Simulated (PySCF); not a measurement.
# The cost of calculations on C8H11F3

C8H11F3 (SMILES C=CC(F)(F)CC=C(C)CF) has 22 atoms, and is taken here as neutral and with spin multiplicity 1. An NMR calculation at the PBE0/pcSseg-1 level (242 basis functions) finished in 2.4 min in PySCF, on 1 thread of an Intel Xeon at 2.5 GHz. Every run below took under five minutes.

Neighbour distances: C–F 1.36 to 1.37 Å, C–C 1.33 to 1.52 Å, C–H 1.09 to 1.11 Å. NMR calculations, computed with PySCF 2.14.0 (with in-house routines). Settings: density fitting.
- PBE0 (pcSseg-1, 242 functions; continuum solvent, methanol): 2.4 min on 1 thread of an Intel Xeon at 2.5 GHz; mean C shielding 82.6 ppm, mean H shielding 27.16 ppm, HOMO–LUMO gap 6.91 eV
- mPW1PW91 (pcSseg-2, 550 functions): 1.7 min on 2 threads of an Intel Xeon Platinum 8581C (Emerald Rapids); mean C shielding 79.0 ppm, mean H shielding 27.33 ppm, HOMO–LUMO gap 6.97 eV

No cost ratio is given, since the runs differ in hardware and settings.

Times are wall-clock times, each measured once on a shared host, where other jobs can slow it. Results belong to these settings; their convergence is not shown here.
